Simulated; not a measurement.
# What HF and r²SCAN cost for C2H6BrGaO

C2H6BrGaO has 11 atoms, and is taken here as neutral and with spin multiplicity 1. A run at the r²SCAN-D4/def2-SVP level (136 basis functions) needed 2.9 s, on 2 threads of an Intel Xeon Platinum 8259CL (Cascade Lake). Every run below took under ten seconds.

Neighbour distances include: Ga–Br 2.31 Å, Ga–O 2.27 Å, Ga–C 2.03 Å, C–O 1.47 Å. Single points, computed with an electronic-structure code. Hardware for each run: 2 threads of an Intel Xeon Platinum 8259CL (Cascade Lake).
- r²SCAN-D4 (def2-SVP, 136 functions; no search from other starts): 2.9 s; energy −4653.31964 hartree, HOMO–LUMO gap 5.30 eV
- HF (STO-3G, 57 functions): 0.70 s; energy −4597.73575 hartree

No cost ratio is given, since the runs differ in settings.

The r²SCAN-D4/def2-SVP run was launched with `dft run input.yaml --threads 2 --pin off --max-ram 5220MiB --events-out events.jsonl --progress --plain --runs-dir runs`.

Times are wall-clock times, each measured once on a shared host, where other jobs can slow it. The program was a development build of December 2026, and later builds may differ in speed. Unless noted, its times include a search for a lower state from other starts. The results hold for the settings shown, and need not be converged.
